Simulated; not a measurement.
# How long does CCSDT(Q) take for SiBr?

SiBr has 2 atoms, and is taken here with a charge of −1 and with spin multiplicity 3, which need not be its ground state. A run at the CCSDT(Q)/aug-cc-pVDZ level (63 basis functions) took 54 s, on 1 thread of an Arm Neoverse V1. Every run below took under a minute.

Neighbour distances: Si–Br 2.43 Å. Single points, computed with an electronic-structure code. Settings: unrestricted. Each one ran with 1 thread of an Arm Neoverse V1.

| Method | Basis | Energy (hartree) | Correlation energy (hartree) | Wall time | Notes |
| --- | --- | --- | --- | --- | --- |
| LDA | aug-cc-pVDZ (63 functions) | −2858.92782 | – | 1.8 s |  |
| PBE | aug-cc-pVDZ (63 functions) | −2863.11685 | – | 3.4 s |  |
| r²SCAN | aug-cc-pVDZ (63 functions) | −2863.60826 | – | 6.0 s |  |
| HF | aug-cc-pVDZ (63 functions) | −2861.35520 | – | 1.7 s |  |
| B3LYP | aug-cc-pVDZ (63 functions) | −2863.69654 | – | 2.8 s |  |
| PBE0 | aug-cc-pVDZ (63 functions) | −2863.23216 | – | 2.9 s |  |
| ωB97M-V | aug-cc-pVDZ (63 functions) | −2863.48587 | – | 11 s |  |
| B2PLYP | aug-cc-pVDZ (63 functions) | −2863.09242 | – | 3.4 s | 19 frozen orbitals |
| MP2 | def2-SVP (50 functions) | −2861.28769 | −0.32904 | 0.57 s | no frozen orbitals |
| RPA@PBE | aug-cc-pVDZ (63 functions) | −2861.67360 | −0.33888 | 6.0 s | 19 frozen orbitals |
| CCSD(T) | aug-cc-pVDZ (63 functions) | −2861.57941 | −0.22421 | 5.0 s | 19 frozen orbitals |
| CCSDT(Q) | aug-cc-pVDZ (63 functions) | −2861.58094 | −0.22573 | 54 s | 19 frozen orbitals |

No ratio to PBE/aug-cc-pVDZ is drawn for the higher levels, because of different settings or searches for a lower state. The highest filled level lies above zero in at least one run, where the extra charge is then held only by the finite basis. CCSDT(Q)/aug-cc-pVDZ lies 1.53 millihartree below CCSD(T)/aug-cc-pVDZ.

The CCSDT(Q)/aug-cc-pVDZ run was launched with `dft run in.yaml --threads 1 --pin off --events-out ev --progress --plain --max-ram 2393MiB`.

Times are wall-clock times, each measured once on a shared host, where other jobs can slow it. The program was a development build of December 2026, and later builds may differ in speed. Unless noted, its times include a search for a lower state from other starts. Results belong to these settings; their convergence is not shown here.
